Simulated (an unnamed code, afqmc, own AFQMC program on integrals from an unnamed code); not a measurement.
# What PBE and CCSD(T) cost for VN2H4F

VN2H4F has 8 atoms, and is taken here as neutral and with spin multiplicity 1. A run at the CCSD(T)/def2-QZVPP level (384 basis functions) finished in 33 s in the unnamed code, on one NVIDIA H100 GPU and 1 thread of an AMD EPYC 7R13 (Zen 3).

Neighbour distances: V–F 1.71 Å, V–N 1.82 Å, N–H 1.02 Å. Single points, run with the unnamed code. Each one ran with one NVIDIA H100 GPU and 1 thread of an AMD EPYC 7R13 (Zen 3).

| Method | Basis | Energy (hartree) | Correlation energy (hartree) | Wall time | Notes |
| --- | --- | --- | --- | --- | --- |
| PBE | def2-TZVP (162 functions) | −1155.48394 | – | 11 s | unrestricted |
| r²SCAN | def2-TZVP (162 functions) | −1155.79954 | – | 14 s | unrestricted |
| HF | def2-SVP (93 functions) | −1153.30716 | – | 17 s | unrestricted |
| B3LYP | def2-TZVP (162 functions) | −1155.94716 | – | 12 s | unrestricted |
| PBE0 | def2-TZVP (162 functions) | −1155.48306 | – | 14 s | unrestricted |
| ωB97M-V | def2-TZVP (162 functions) | −1155.77714 | – | 21 s | unrestricted |
| B2PLYP | def2-TZVP (162 functions) | −1155.50660 | – | 19 s | 12 frozen orbitals; unrestricted |
| CCSD(T) | def2-QZVPP (384 functions) | −1154.68068 | −0.97268 | 33 s | 12 frozen orbitals |

No ratio to PBE/def2-TZVP is drawn for the higher levels, because of different settings or searches for a lower state. ⟨S²⟩ of the unrestricted determinant reaches 0.97, against 0.00 for a pure spin state. A busy host probably lengthened several of these runs.

The geometry is the same as above. Single point, computed with afqmc (an in-house AFQMC program). Settings: def2-SVP (93 functions); 26 correlated electrons; integrals made beforehand. AFQMC/CISD (phaseless, with the CISD trial state; statistical error 0.42 millihartree) result: energy −1154.00382 hartree.

The CCSD(T)/def2-QZVPP run was launched with `dft run in.yaml --threads 1 --pin off --events-out ev --progress --plain --max-ram 24576MiB --backend cuda --devices 0, --max-vram 18GiB`.

Each time is the wall time of a single run on a host shared with other jobs, which makes it rough. Other jobs may have used the GPU too. The unnamed code was a development build of December 2026, and later builds may differ in speed. Unless noted, its times include a search for a lower state from other starts. Results belong to these settings; their convergence is not shown here.
